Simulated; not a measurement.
# CHBr2 at 7 levels of theory: results, times and hardware

CHBr2 has 4 atoms, and is taken here with a charge of −1 and with spin multiplicity 1. A run at the CCSD(T)/def2-SVPD level (110 basis functions) finished in 50 s, on 1 thread of an Intel Xeon Platinum 8488C (Sapphire Rapids).

Neighbour distances: C–Br 1.85 Å, C–H 1.08 Å. Single points, run with an electronic-structure code. Hardware for each run: 1 thread of an Intel Xeon Platinum 8488C (Sapphire Rapids).

| Method | Basis | Energy (hartree) | Correlation energy (hartree) | HOMO–LUMO gap (eV) | Wall time | Notes |
| --- | --- | --- | --- | --- | --- | --- |
| PBE | def2-SVPD (110 functions) | −5185.50815 | – | 1.14 | 7.2 s |  |
| SVWN5 | def2-SVPD (110 functions) | −5178.88353 | – | 1.21 | 4.2 s |  |
| r²SCAN | def2-SVPD (110 functions) | −5186.28642 | – | 1.70 | 9.6 s |  |
| HF | def2-SVPD (110 functions) | −5182.55187 | – | 6.69 | 5.1 s |  |
| B3LYP | 6-31G* (87 functions) | −5186.40304 | – | 3.09 | 5.7 s |  |
| MP2 | def2-SVPD (110 functions) | −5183.18424 | −0.63237 | – | 6.0 s | 19 frozen orbitals |
| CCSD(T) | def2-SVPD (110 functions) | −5183.21212 | −0.66025 | – | 50 s | 19 frozen orbitals |

No ratio to PBE/def2-SVPD is drawn for the higher levels, because of different settings or searches for a lower state. The highest filled level lies above zero in at least one run, where the extra charge is then held only by the finite basis. MP2/def2-SVPD gives 96 % of the correlation energy of CCSD(T)/def2-SVPD.

The CCSD(T)/def2-SVPD run was launched with `dft run job.yaml --threads 1 --pin off --max-ram 2610MiB --events-out events.jsonl --progress --plain --runs-dir runs`.

Times are wall-clock times, each measured once on a host shared with other jobs, which makes it rough. The times of the program are those of a development build of December 2026. Unless noted, its times include a search for a lower state from other starts. The results hold for the settings shown, and need not be converged.
